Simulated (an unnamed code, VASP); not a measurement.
# Timings for Sc2Al6: r²SCAN

The system is a slab of composition Sc2Al6. A run at the r²SCAN level (8 atoms, 6×6×1 k mesh) took 18 s in the unnamed code, on 2 threads of an Arm Neoverse V2.

Starting cell: 8 atoms, edges of 5.805, 5.805 and 16.370 Å, angles of 90°, 90° and 120°. Relaxation of the atoms, run with VASP 6.6.1. Settings: plane waves to 450 eV with PAW (Al, Sc_sv); a 9×9×1 k mesh; no spin polarisation; PBE with 1 MPI rank on an AMD EPYC (Zen 3). Result: no gap.

Another structure of this composition: 8 atoms, edges of 5.778, 5.778 and 17.359 Å, angles of 90°, 90° and 120°. Single point with forces, stress and fields on a grid, run with the unnamed code. Settings: plane waves to 500 eV with PAW; a 6×6×1 k mesh; no spin polarisation. r²SCAN took 18 s on 2 threads of an Arm Neoverse V2. Result: no gap, largest force 0.482 eV/Å.

The r²SCAN run was launched with `dft run input.yaml --threads 2 --pin off --max-ram 5120MiB --backend cpu --events-out ev --progress --plain --runs-dir out`.

Times are wall-clock times, each measured once on a shared host, where other jobs can slow it. The unnamed code was a development build of December 2026, and later builds may differ in speed. The results hold for the settings shown, and need not be converged.
